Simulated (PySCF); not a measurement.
How long does WP04 take for C5H6N2S?

C5H6N2S (SMILES CC=Cc1cnsn1) has 14 atoms, and is taken here as neutral and with spin multiplicity 1. An NMR calculation at the WP04/pcSseg-1 level (173 basis functions) finished in 38 s in PySCF, on 1 thread of an Arm Neoverse N1. Every run below took under a minute.

Neighbour distances: N–S 1.62 to 1.63 Å, C–N 1.31 to 1.32 Å, C–C 1.33 to 1.49 Å, C–H 1.07 to 1.09 Å. NMR calculations, run with PySCF 2.14.0 (with in-house routines). Settings: pcSseg-1 (173 functions); density fitting. Hardware for each run: 1 thread of an Arm Neoverse N1.

Method  Mean C shielding (ppm)  Mean H shielding (ppm)  HOMO–LUMO gap (eV)  Wall time  Notes
WP04    51.1                    27.11                   4.34                38 s       continuum solvent, dichloromethane
X3LYP   59.5                    26.93                   5.20                38 s

No cost ratio is given, since the runs differ in settings.

Each time is the wall time of a single run on a host shared with other jobs, which makes it rough. The results hold for the settings shown, and need not be converged.
